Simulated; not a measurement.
# What PBE and HSE06 cost for ZnIn30O48

The system is a supercell of composition ZnIn30O48 with a charge of −4 per cell. A run at the HSE06 level (79 atoms, 1×1×1 k mesh) finished in 2.7 min, on 8 threads of an Intel Xeon Platinum 8259CL (Cascade Lake). Every run below took under five minutes.

Cell: 79 atoms, edges of 10.289 Å, angles of 90°, 13.79 Å³ per atom. Single points with forces, computed with an electronic-structure code. Settings: no spin polarisation. Hardware for each run: 8 threads of an Intel Xeon Platinum 8259CL (Cascade Lake).

| Method | Basis | k mesh | Gap (eV) | Largest force (eV/Å) | Wall time |
| --- | --- | --- | --- | --- | --- |
| PBE | PAW (an earlier set), 420 eV | 1×1×1 shifted | 1.42 | 0.068 | 20 s |
| r²SCAN | PAW (an earlier set), 500 eV | 1×1×1 | 0.85 | 0.385 | 20 s |
| HSE06 | PAW (an earlier set), 420 eV | 1×1×1 | 1.89 | 0.616 | 2.7 min |

No ratio to PBE is drawn for r²SCAN or HSE06, since the runs differ in settings.

The HSE06 run was launched with `dft run input.yaml --threads 8 --pin off --max-ram 19783MiB --backend cpu --events-out ev --progress --plain --runs-dir out`.

Each time is the wall time of a single run on a host shared with other jobs, which makes it rough. The times of the program are those of a development build of December 2026. Gaps lie between the cell's highest filled and lowest empty level on the k mesh. Results belong to these settings; their convergence is not shown here.
